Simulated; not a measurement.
# What PBE and CCSD(T) cost for GeSiNH5ClF

GeSiNH5ClF (SMILES N[SiH](Cl)[GeH2][F]) has 10 atoms, and is taken here as neutral and with spin multiplicity 1. A run at the CCSD(T)/def2-TZVPP level (264 basis functions) needed 2.4 min, on 4 threads of an Intel Xeon Platinum 8581C (Emerald Rapids). Every run below took under five minutes.

Neighbour distances include: Ge–Si 2.38 Å, Ge–F 1.75 Å, Si–Cl 2.08 Å, Si–N 1.70 Å. Single points, computed with an electronic-structure code. Hardware for each run: 4 threads of an Intel Xeon Platinum 8581C (Emerald Rapids).

| Method | Basis | Energy (hartree) | Correlation energy (hartree) | HOMO–LUMO gap (eV) | Dipole (D) | Wall time | Notes |
| --- | --- | --- | --- | --- | --- | --- | --- |
| PBE-D4 | def2-TZVPP (264 functions) | −2983.70615 | – | 5.27 | 2.15 | 2.1 s | also forces |
| r²SCAN-D4 | def2-TZVPP (264 functions) | −2984.38436 | – | 5.83 | 2.19 | 3.5 s | also forces |
| B3LYP-D4 | def2-TZVPP (264 functions) | −2984.61751 | – | 7.01 | 2.17 | 4.6 s | also forces |
| PBE0-D4 | def2-TZVPP (264 functions) | −2983.83031 | – | 7.42 | – | 3.1 s |  |
| ωB97X-V | def2-TZVPP (264 functions) | −2984.16396 | – | 11.78 | – | 6.5 s |  |
| B2PLYP | def2-TZVPP (264 functions) | −2983.80247 | – | – | – | 4.9 s | 21 frozen orbitals |
| MP2 | def2-QZVPP (493 functions) | −2982.25616 | −1.36146 | – | – | 21 s | 21 frozen orbitals |
| CCSD(T) | def2-TZVPP (264 functions) | −2981.93038 | −1.10768 | – | – | 2.4 min | 21 frozen orbitals |

At the same numerical settings on the same kind of machine, r²SCAN-D4/def2-TZVPP took about 1.7 times as long as PBE-D4/def2-TZVPP, and B3LYP-D4/def2-TZVPP about 2.2 times. No ratio to PBE-D4/def2-TZVPP is drawn for the other higher levels, since the runs differ in settings.

The CCSD(T)/def2-TZVPP run was launched with `dft run in.yaml --threads 4 --pin off --events-out ev --progress --plain --max-ram 10444MiB`.

Times are wall-clock times, each measured once on a host shared with other jobs, which makes it rough. The times of the program are those of a development build of December 2026. Unless noted, its times include a search for a lower state from other starts. Results belong to these settings; their convergence is not shown here.
